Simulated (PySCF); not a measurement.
How long does PBE0 take for C5H5NO2?

C5H5NO2 (SMILES N#CCC=CC(=O)O) has 13 atoms, and is taken here as neutral and with spin multiplicity 1. A TDDFT calculation at the PBE0/def2-SVPD level (206 basis functions) took 61 s in PySCF, on 1 thread of an Arm Neoverse N1. Every run below took under five minutes.

Neighbour distances include: C–O 1.21 to 1.34 Å, C–N 1.14 Å, C–C 1.33 to 1.50 Å, O–H 0.97 Å. TDDFT calculations with polarisability, computed with PySCF 2.14.0 (with in-house routines). Settings: density fitting. Hardware for each run: 1 thread of an Arm Neoverse N1.

Method  Basis                      Lowest singlet excitation (eV)  HOMO–LUMO gap (eV)  Wall time  Notes
PBE0    def2-SVPD (206 functions)  4.69                            6.45                61 s       6 singlets and 2 triplets
X3LYP   6-31G (82 functions)       4.69                            6.26                14 s       6 singlets and 2 triplets

No cost ratio is given, since the runs differ in settings.

Each time is the wall time of a single run on a host shared with other jobs, which makes it rough. The results hold for the settings shown, and need not be converged.
